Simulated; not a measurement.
# The cost of calculations on CH5AlBFOSi

CH5AlBFOSi has 11 atoms, and is taken here as neutral and with spin multiplicity 1. A geometry optimisation at the PBE0/STO-3G level (43 basis functions) needed 69 s, on 1 thread of an Arm Neoverse V2. Every run below took under five minutes.

Neighbour distances at the start include: Si–O 1.77 Å, Si–C 1.77 Å, B–Si 2.43 Å, Al–B 2.09 Å. Geometry optimisations, computed with an electronic-structure code.
- LDA (def2-SVP, 117 functions): 53 s on 2 threads of an Arm Neoverse V1; energy −768.55664 hartree, dipole 1.95 D
- PBE0 (STO-3G, 43 functions; no search from other starts): 69 s on 1 thread of an Arm Neoverse V2; energy −762.97365 hartree, dipole 1.92 D

No cost ratio is given, since the runs differ in hardware and settings.

The PBE0/STO-3G run was launched with `dft run input.yaml --threads 1 --pin off --max-ram 2048MiB --backend cpu --events-out ev --progress --plain --runs-dir out`.

Times are wall-clock times, each measured once on a host shared with other jobs, which makes it rough. The times of the program are those of a development build of December 2026. Unless noted, its times include a search for a lower state from other starts. The results hold for the settings shown, and need not be converged.
